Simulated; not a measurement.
# C10H22N2Sn at 10 levels of theory: results, times and hardware

C10H22N2Sn has 35 atoms, and is taken here as neutral and with spin multiplicity 1. A run at the CCSD(T)/def2-SVP level (304 basis functions) took 35 s, on one NVIDIA H100 GPU and 2 threads of an AMD EPYC 7R13 (Zen 3), building on an earlier run.

Neighbour distances include: Sn–N 2.05 to 2.06 Å, Sn–C 2.15 to 2.16 Å, C–N 1.45 Å, C–C 1.54 to 1.55 Å. Single points, computed with an electronic-structure code. Settings: no search from other starts. Each one ran with one NVIDIA H100 GPU and 2 threads of an AMD EPYC 7R13 (Zen 3).

| Method | Basis | Energy (hartree) | Correlation energy (hartree) | HOMO–LUMO gap (eV) | Dipole (D) | Wall time | Notes |
| --- | --- | --- | --- | --- | --- | --- | --- |
| BLYP-D4 | def2-TZVP (554 functions) | −718.02698 | – | 3.78 | – | 3.2 s | density fitting; core potential; started from an earlier run |
| PBE-D4 | def2-TZVP (554 functions) | −717.63412 | – | 3.85 | – | 4.3 s | density fitting; core potential; started from an earlier run |
| B97M-V | def2-TZVP (554 functions) | −718.27959 | – | 4.31 | – | 9.0 s | density fitting; core potential; started from an earlier run |
| r²SCAN-D4 | def2-TZVP (554 functions) | −718.07095 | – | 4.49 | 0.90 | 6.5 s | density fitting; core potential; started from an earlier run; also forces |
| HF | STO-3G (109 functions) | −6457.79644 | – | 16.70 | – | 2.2 s |  |
| B3LYP-D3(BJ)-ATM | def2-mTZVP (330 functions) | −718.37596 | – | – | 0.88 | 5.5 s | core potential; also forces |
| PBE0-D4 | def2-TZVP (554 functions) | −717.71585 | – | 5.97 | – | 4.6 s | density fitting; core potential; started from an earlier run |
| MP2 | def2-TZVP (554 functions) | −716.31334 | −2.42143 | – | – | 5.5 s | 16 frozen orbitals; core potential; started from an earlier run |
| RPA@PBE | def2-TZVP (554 functions) | −717.63234 | −3.87923 | – | – | 8.0 s | 16 frozen orbitals; core potential; started from an earlier run |
| CCSD(T) | def2-SVP (304 functions) | −715.41557 | −2.07701 | – | – | 35 s | 16 frozen orbitals; core potential; started from an earlier run |

No ratio to PBE-D4/def2-TZVP is drawn for the higher levels, because of different settings or a start from an earlier run.

The CCSD(T)/def2-SVP run was launched with `dft run in.yaml --threads 2 --pin off --events-out ev --progress --plain --max-ram 20480MiB --backend cuda --devices 0, --max-vram 18GiB`.

Times are wall-clock times, each measured once on a shared host, where other jobs can slow it. Other jobs may have used the GPU too. The times of the program are those of a development build of December 2026. Results belong to these settings; their convergence is not shown here.
